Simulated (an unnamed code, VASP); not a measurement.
The cost of calculations on SrCaTe2

The system is a crystal of composition SrCaTe2. A run at the G₀W₀@PBE level (4 atoms, 4×4×4 k mesh) needed 19 min in the unnamed code, on 2 threads of an Arm Neoverse V1.

Cell: 4 atoms, space group R-3m, edges of 8.017 Å, angles of 33.5°, 35.02 Å³ per atom. Single points, computed with the unnamed code. Settings: no spin polarisation.

Method    Basis        k mesh  Gap (eV)  Pressure (GPa)  Largest force (eV/Å)  Wall time  Hardware                                        Notes
PBE       PAW, 420 eV  4×4×4   1.64      0.3             0.008                 0.82 s     4 threads, Intel Xeon 6975P-C (Granite Rapids)  also forces and stress
r²SCAN    PAW, 500 eV  6×6×6   2.05      0.0             0.003                 10 s       2 threads, Arm Neoverse V1                      also forces and stress
HSE06     PAW, 420 eV  4×4×4   2.39      −0.1            0.014                 31 s       4 threads, Intel Xeon 6975P-C (Granite Rapids)  also forces and stress
PBE0      PAW, 420 eV  4×4×4   3.04      −0.1            0.016                 83 s       2 threads, AMD EPYC 9R45 (Zen 5)                also forces, stress, bands on a path and fields on a grid
G₀W₀@PBE  PAW, 420 eV  4×4×4   2.89      –               –                     19 min     2 threads, Arm Neoverse V1                      526 empty bands; screening to 140 eV; contour deformation

No ratio to PBE is drawn for the higher levels, because of different hardware or settings or a very short run. The gap is 0.75 eV wider with HSE06 than with PBE. The 2.89 eV of G₀W₀@PBE is a quasiparticle gap; its starting point has 1.64 eV.

The cell is the same as above. Single points, run with VASP 6.6.1. Settings: no spin polarisation.

Method    Basis                                    k mesh  Gap (eV)  Pressure (GPa)  Largest force (eV/Å)  Notes
PBE       PAW (Ca_sv, Sr_sv, Te), 520 eV           6×6×6   1.62      0.3             0.008                 also forces, stress and fields on a grid
r²SCAN    PAW (Ca_sv, Sr_sv, Te), 520 eV           6×6×6   2.03      0.1             0.008                 also forces, stress and fields on a grid
G₀W₀@PBE  PAW (Ca_sv_GW, Sr_sv_GW, Te_GW), 500 eV  4×4×4   2.71      –               –                     243 bands; screening to 80 eV; PRECFOCK = Fast

From PBE to r²SCAN the gap goes from 1.62 to 2.03 eV. The 2.71 eV of G₀W₀@PBE is a quasiparticle gap; its starting point has 1.63 eV.

Starting cell: 4 atoms, space group R-3m, edges of 8.030 Å, angles of 33.6°, 35.23 Å³ per atom. Relaxation of cell and atoms, computed with VASP 6.6.1. Settings: plane waves to 550 eV with PAW (Ca_sv, Sr_sv, Te); a 6×6×6 k mesh; no spin polarisation; r²SCAN. Result: relaxed volume 35.14 Å³/atom, gap 2.04 eV.

The G₀W₀@PBE (unnamed code) run was launched with:
    dft run input.yaml --threads 2 --pin off --max-ram 3686MiB --backend cpu --events-out ev --progress --plain --runs-dir out

Times are wall-clock times, each measured once on a shared host, where other jobs can slow it. The unnamed code was a development build of December 2026, and later builds may differ in speed. Gaps are read on the k mesh, which can miss the band edges. The results hold for the settings shown, and need not be converged.
